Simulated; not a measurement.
# What PBE and CCSD(T) cost for CH3F3SSiZn

CH3F3SSiZn has 10 atoms, and is taken here with a charge of +1 and with spin multiplicity 2. A run at the CCSD(T)/def2-TZVPP level (314 basis functions) finished in 40 s, on one NVIDIA H100 GPU and 2 threads of an AMD EPYC 7R13 (Zen 3). Every run below took under a minute.

Neighbour distances include: Zn–S 2.21 Å, Zn–C 1.93 Å, Si–S 2.06 Å, Si–F 1.58 to 1.59 Å. Single points, run with an electronic-structure code. Settings: unrestricted. Each one ran with one NVIDIA H100 GPU and 2 threads of an AMD EPYC 7R13 (Zen 3).

| Method | Basis | Energy (hartree) | Correlation energy (hartree) | Wall time | Notes |
| --- | --- | --- | --- | --- | --- |
| PBE-D4 | def2-TZVPP (314 functions) | −2805.70374 | – | 8.0 s |  |
| r²SCAN-D4 | def2-TZVPP (314 functions) | −2806.41473 | – | 9.0 s |  |
| B3LYP-D4 | def2-TZVPP (314 functions) | −2806.71492 | – | 5.5 s |  |
| PBE0-D4 | def2-TZVPP (314 functions) | −2805.77686 | – | 5.5 s |  |
| ωB97M-V | def2-TZVPP (314 functions) | −2806.38694 | – | 8.5 s |  |
| B2PLYP | def2-TZVPP (314 functions) | −2805.89717 | – | 6.0 s | 23 frozen orbitals |
| MP2 | def2-QZVPP (558 functions) | −2804.22256 | −1.81670 | 7.5 s | 23 frozen orbitals |
| CCSD(T) | def2-TZVPP (314 functions) | −2804.03967 | −1.71361 | 40 s | 23 frozen orbitals |

No ratio to PBE-D4/def2-TZVPP is drawn for the higher levels, because of different settings or searches for a lower state.

The CCSD(T)/def2-TZVPP run was launched with `dft run in.yaml --threads 2 --pin off --events-out ev --progress --plain --max-ram 22528MiB --backend cuda --devices 0, --max-vram 18GiB`.

Times are wall-clock times, each measured once on a shared host, where other jobs can slow it. Other jobs may have used the GPU too. The times of the program are those of a development build of December 2026. Unless noted, its times include a search for a lower state from other starts. Results belong to these settings; their convergence is not shown here.
